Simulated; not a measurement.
Timings for B2H2F2: r²SCAN and PBE0

B2H2F2 has 6 atoms, and is taken here with a charge of +1 and with spin multiplicity 2. A run at the PBE0/def2-TZVPD level (172 basis functions) took 12 s, on 1 thread of an Intel Xeon Platinum 8259CL (Cascade Lake).

Neighbour distances: B–F 1.33 Å, B–B 1.69 Å, B–H 1.21 Å. Single point, computed with an electronic-structure code. Settings: def2-TZVPD (172 functions); unrestricted. PBE0 took 12 s on 1 thread of an Intel Xeon Platinum 8259CL (Cascade Lake). Result: energy −250.06434 hartree.

Another geometry was used too. Neighbour distances: B–F 1.33 Å, B–B 1.67 Å, B–H 1.17 Å. Single point, run with an electronic-structure code. Settings: def2-QZVPD (324 functions); unrestricted. r²SCAN took 24 s on 2 threads of an Arm Neoverse V2. Result: energy −250.22319 hartree.

The PBE0/def2-TZVPD run was launched with:
    dft run input.yaml --threads 1 --pin off --max-ram 2610MiB --events-out events.jsonl --progress --plain --runs-dir runs

Times are wall-clock times, each measured once on a host shared with other jobs, which makes it rough. The program was a development build of December 2026, and later builds may differ in speed. Unless noted, its times include a search for a lower state from other starts. The results hold for the settings shown, and need not be converged.
